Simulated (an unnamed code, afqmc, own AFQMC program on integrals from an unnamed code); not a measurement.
# Timings for CHClGe: PBE, CCSDT(Q) and more

CHClGe has 4 atoms, and is taken here as neutral and with spin multiplicity 1. A run at the CCSDT(Q)/cc-pVTZ level (121 basis functions) needed 33 s in the unnamed code, on one NVIDIA H100 GPU and 2 threads of an AMD EPYC 7R13 (Zen 3).

Neighbour distances: Ge–C 1.81 Å, C–Cl 1.73 Å, C–H 1.09 Å. Single points, computed with the unnamed code.

| Method | Basis | Energy (hartree) | Correlation energy (hartree) | HOMO–LUMO gap (eV) | Dipole (D) | Wall time | Hardware | Notes |
| --- | --- | --- | --- | --- | --- | --- | --- | --- |
| PBE | cc-pVDZ (64 functions) | −2575.26085 | – | – | – | 6.5 s | 1 thread, Arm Neoverse V2 | unrestricted |
| r²SCAN | cc-pVDZ (64 functions) | −2575.74275 | – | – | 1.39 | 30 s | 1 thread, Intel Xeon at 2.5 GHz | unrestricted; also forces |
| HF | def2-mTZVP (80 functions) | −2573.24854 | – | 8.19 | – | 2.9 s | 1 thread, Intel Xeon at 2.5 GHz | density fitting |
| B3LYP | cc-pVDZ (64 functions) | −2575.87211 | – | – | – | 3.2 s | 1 thread, Arm Neoverse V2 | unrestricted |
| PBE0 | cc-pVDZ (64 functions) | −2575.34958 | – | – | – | 6.5 s | 1 thread, Intel Xeon at 2.5 GHz |  |
| ωB97M-V | cc-pVDZ (64 functions) | −2575.65964 | – | – | 1.66 | 36 s | 1 thread, Intel Xeon at 2.5 GHz | unrestricted; also forces |
| B2PLYP | cc-pVDZ (64 functions) | −2575.20674 | – | – | – | 36 s | 1 thread, Intel Xeon at 2.5 GHz | 20 frozen orbitals; unrestricted |
| MP2 | cc-pVDZ (64 functions) | −2573.57231 | −0.36163 | – | – | 6.5 s | 1 thread, Intel Xeon at 2.5 GHz | 15 frozen orbitals |
| RPA@PBE | cc-pVTZ (121 functions) | −2574.00115 | −0.73284 | – | – | 17 s | 1 thread, AMD EPYC 7R13 (Zen 3) | 20 frozen orbitals; unrestricted |
| MRCISD+Q(8,8) | cc-pVDZ (64 functions) | −2573.59775 | – | – | – | 64 s | 1 thread, Intel Xeon at 2.5 GHz | frozen core |
| BCCD | cc-pVDZ (64 functions) | −2573.60217 | −0.39148 | – | – | 14 s | 1 thread, Intel Xeon at 2.5 GHz | 15 frozen orbitals |
| BCCD(T) | cc-pVDZ (64 functions) | −2573.59933 | −0.38865 | – | – | 8.5 s | 1 thread, Intel Xeon at 2.5 GHz | 20 frozen orbitals |
| CCSDT(Q) | cc-pVDZ (64 functions) | −2573.60156 | −0.39087 | – | – | 66 s | 1 thread, Intel Xeon at 2.5 GHz | 20 frozen orbitals |
| CCSDT(Q) | cc-pVTZ (121 functions) | −2573.80493 | −0.49574 | – | – | 33 s | 1 × NVIDIA H100 + 2 threads, AMD EPYC 7R13 (Zen 3) | 20 frozen orbitals |

No ratio to PBE/cc-pVDZ is drawn for the higher levels, because of different hardware or settings or searches for a lower state. MP2/cc-pVDZ gives 92 % of the correlation energy of BCCD/cc-pVDZ. A busy host probably lengthened several of these runs.

The geometry is the same as above. Single point, computed with afqmc (an in-house AFQMC program). Settings: cc-pVDZ (64 functions); unrestricted; 16 correlated electrons; integrals made beforehand. AFQMC/HF (phaseless, with the HF trial state; statistical error 2.47 millihartree) result: energy −2573.59706 hartree.

The CCSDT(Q)/cc-pVTZ run was launched with `dft run in.yaml --threads 2 --pin off --events-out ev --progress --plain --max-ram 24576MiB --backend cuda --devices 0, --max-vram 18GiB`.

Each time is the wall time of a single run on a host shared with other jobs, which makes it rough. Other jobs may have used the GPU too. The times of the unnamed code are those of a development build of December 2026. Unless noted, its times include a search for a lower state from other starts. The results hold for the settings shown, and need not be converged.
